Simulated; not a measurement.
# What PBE and r²SCAN cost for Y2Si2O7

The system is a crystal of composition Y2Si2O7. A run at the r²SCAN level (11 atoms, 5×5×6 k mesh) needed 2.5 min, on 1 thread of an Intel Xeon Platinum 8488C (Sapphire Rapids), building on an earlier run.

Starting cell: 11 atoms, space group C2/m, edges of 5.697, 5.697 and 4.778 Å, angles of 97.2°, 97.2° and 105.3°, 13.30 Å³ per atom. Relaxation of cell and atoms, computed with an electronic-structure code. Settings: plane waves to 420 eV with PAW; a 4×4×6 k mesh; no spin polarisation. PBE took 65 s on 1 thread of an Arm Neoverse V1. Result: relaxed volume 13.32 Å³/atom, gap 4.87 eV.

Another cell: 11 atoms, space group C2/m, edges of 5.682, 5.682 and 4.748 Å, angles of 82.9°, 82.9° and 105°, 13.18 Å³ per atom. Single point with forces, stress, bands on a path, DOS, Bader charges, populations and fields on a grid, run with an electronic-structure code. Settings: plane waves to 500 eV with PAW; a 5×5×6 k mesh; no spin polarisation; started from an earlier run. r²SCAN took 2.5 min on 1 thread of an Intel Xeon Platinum 8488C (Sapphire Rapids). Result: gap 5.40 eV, pressure −2.1 GPa, largest force 0.218 eV/Å.

The r²SCAN run was launched with `dft run input.yaml --threads 1 --pin off --max-ram 2560MiB --backend cpu --events-out ev --progress --plain --runs-dir out`.

Each time is the wall time of a single run on a host shared with other jobs, which makes it rough. The times of the program are those of a development build of December 2026. Gaps are read on the k mesh, which can miss the band edges. The results hold for the settings shown, and need not be converged.
